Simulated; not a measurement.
# Ge2S2: results and run times by method

Ge2S2 has 4 atoms, and is taken here as neutral and with spin multiplicity 3, which need not be its ground state. A geometry optimisation at the PBE0-D4/def2-SVP level (100 basis functions) took 9.0 s, on 4 threads of an Arm Neoverse V1. Every run below took under a minute.

Neighbour distances at the start: Ge–Ge 2.98 Å, Ge–S 2.28 Å. Geometry optimisation, run with an electronic-structure code. Settings: def2-SVP (100 functions); unrestricted; no search from other starts. PBE0-D4 took 9.0 s on 4 threads of an Arm Neoverse V1. Result: energy −4948.88015 hartree.

The geometry is the same as at the start above. Single point with forces, run with an electronic-structure code. Settings: def2-mTZVPP (126 functions); unrestricted; no search from other starts. B97 took 12 s on 4 threads of an Arm Neoverse V1. Result: energy −4950.13399 hartree, dipole 1.01 D.

The PBE0-D4/def2-SVP run was launched with `dft run in.yaml --threads 4 --pin off --events-out ev --progress --plain --max-ram 4787MiB`.

Times are wall-clock times, each measured once on a host shared with other jobs, which makes it rough. The program was a development build of December 2026, and later builds may differ in speed. The results hold for the settings shown, and need not be converged.
